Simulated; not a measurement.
# What PBE and PBE0 cost for C12H28O2Si

C12H28O2Si has 43 atoms, and is taken here with a charge of +1 and with spin multiplicity 2. A run at the PBE0-D4/def2-TZVP level (639 basis functions) needed 18 s, on one NVIDIA H100 GPU and 2 threads of an AMD EPYC 7R13 (Zen 3).

Neighbour distances include: Si–O 1.66 to 1.67 Å, Si–C 1.88 to 1.89 Å, C–O 1.43 Å, C–C 1.53 Å. Single points, computed with an electronic-structure code. Settings: def2-TZVP (639 functions); unrestricted; no search from other starts; density fitting. Each run used one NVIDIA H100 GPU and 2 threads of an AMD EPYC 7R13 (Zen 3).

| Method | Energy (hartree) | Wall time | Notes |
| --- | --- | --- | --- |
| PBE-D4 | −913.19995 | 8.5 s | started from an earlier run |
| revPBE-D4 | −913.99830 | 9.0 s | started from an earlier run |
| PBE0-D4 | −913.29825 | 18 s |  |

No ratio to PBE-D4 is drawn for PBE0-D4, since the runs differ in settings.

The PBE0-D4 run was launched with `dft run in.yaml --threads 2 --pin off --events-out ev --progress --plain --max-ram 32768MiB --backend cuda --devices 0, --max-vram 18GiB`.

Times are wall-clock times, each measured once on a host shared with other jobs, which makes it rough. Other jobs may have used the GPU too. The times of the program are those of a development build of December 2026. Results belong to these settings; their convergence is not shown here.
